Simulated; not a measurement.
# How long does r²SCAN take for La8ZrGa6O24?

The system is a supercell of composition La8ZrGa6O24 with a charge of −1 per cell. A run at the r²SCAN level (39 atoms, 1×1×1 shifted k mesh) finished in 54 s, on 8 threads of an Intel Xeon Platinum 8259CL (Cascade Lake). Every run below took under five minutes.

Starting cell: 39 atoms, edges of 7.729 Å, angles of 90°, 11.84 Å³ per atom. Relaxation of the atoms, run with an electronic-structure code. Further output: populations. Settings: plane waves to 420 eV with PAW; a 1×1×1 shifted k mesh; spin-polarised; symmetry off. PBEsol took 94 s on 8 threads of an Intel Xeon Platinum 8259CL (Cascade Lake). Result: gap 0.06 eV, net moment 1.00 μB.

Cell: 39 atoms, edges of 7.729 Å, angles of 90°, 11.84 Å³ per atom. Its atoms' positions may differ from those above. Single point with forces, populations and analysis of states, run with an electronic-structure code. Settings: plane waves to 500 eV with PAW; a 1×1×1 shifted k mesh; spin-polarised; symmetry off. r²SCAN took 54 s on 8 threads of an Intel Xeon Platinum 8259CL (Cascade Lake). Result: gap 0.11 eV, largest force 0.201 eV/Å, net moment 1.00 μB.

The r²SCAN run was launched with `dft run in.yaml --threads 8 --pin off --max-ram 13300MiB --runs-dir r --events-out ev --progress --plain`.

Times are wall-clock times, each measured once on a host shared with other jobs, which makes it rough. The program was a development build of December 2026, and later builds may differ in speed. With spin, its times can include a search for a lower state. Gaps lie between the cell's highest filled and lowest empty level on the k mesh. The 1×1×1 mesh is coarse, and a denser one would cost more. Results belong to these settings; their convergence is not shown here.
